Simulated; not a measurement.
# What r²SCAN and CCSD(T) cost for C5H4BF3

C5H4BF3 (SMILES C#CC1(B(F)F)CC1F) has 13 atoms, and is taken here as neutral and with spin multiplicity 1. A run at the CCSD(T)/def2-SVP level (146 basis functions) took 44 s, on 4 threads of an Arm Neoverse V2. Every run below took under a minute.

Neighbour distances include: C–F 1.35 Å, B–F 1.31 to 1.32 Å, C–C 1.21 to 1.54 Å, B–C 1.56 Å. Single points, run with an electronic-structure code. Each run used 4 threads of an Arm Neoverse V2.
- MP2 (def2-TZVPP, 335 functions; 9 frozen orbitals): 8.7 s; energy −516.53160 hartree, correlation energy −1.61531 hartree
- CCSD(T) (def2-SVP, 146 functions; 9 frozen orbitals): 44 s; energy −515.65732 hartree, correlation energy −1.35415 hartree

No ratio is drawn from the two times, since the runs differ in settings.

Another geometry was used too. Neighbour distances include: C–F 1.36 Å, B–F 1.32 Å, C–C 1.20 to 1.53 Å, B–C 1.57 Å. Single point, run with an electronic-structure code. Settings: def2-SVP (146 functions); no search from other starts. r²SCAN-D4 took 2.1 s on 4 threads of an Arm Neoverse V2. Result: energy −516.69344 hartree.

The CCSD(T)/def2-SVP run was launched with `dft run input.yaml --threads 4 --pin off --max-ram 7830MiB --events-out events.jsonl --progress --plain --runs-dir runs`.

Times are wall-clock times, each measured once on a shared host, where other jobs can slow it. The times of the program are those of a development build of December 2026. Unless noted, its times include a search for a lower state from other starts. Results belong to these settings; their convergence is not shown here.
